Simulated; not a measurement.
# What PBE0 and CCSD(T) cost for C3H7Mg

C3H7Mg (SMILES C[CH+][CH2][MgH]) has 11 atoms, and is taken here with a charge of +1 and with spin multiplicity 1. A run at the CCSD(T)/def2-SVP level (95 basis functions) needed 5.7 s, on 2 threads of an Arm Neoverse V2.

Neighbour distances: Mg–C 2.31 Å, C–C 1.37 to 1.48 Å, Mg–H 1.66 Å, C–H 1.10 to 1.11 Å. Single points, computed with an electronic-structure code. Each run used 2 threads of an Arm Neoverse V2.
- PBE0 (def2-TZVPD, 209 functions; also forces): 5.4 s; energy −318.11513 hartree, HOMO–LUMO gap 5.53 eV
- MP2 (def2-TZVPP, 223 functions; 4 frozen orbitals): 3.3 s; energy −317.77669 hartree, correlation energy −0.69768 hartree
- CCSD(T) (def2-SVP, 95 functions; 4 frozen orbitals): 5.7 s; energy −317.39053 hartree, correlation energy −0.51440 hartree

No ratio to PBE0/def2-TZVPD is drawn for MP2/def2-TZVPP or CCSD(T)/def2-SVP, since the runs differ in settings.

The CCSD(T)/def2-SVP run was launched with `dft run input.yaml --threads 2 --pin off --max-ram 4350MiB --events-out events.jsonl --progress --plain --runs-dir runs`.

Times are wall-clock times, each measured once on a shared host, where other jobs can slow it. The times of the program are those of a development build of December 2026. Unless noted, its times include a search for a lower state from other starts. Results belong to these settings; their convergence is not shown here.
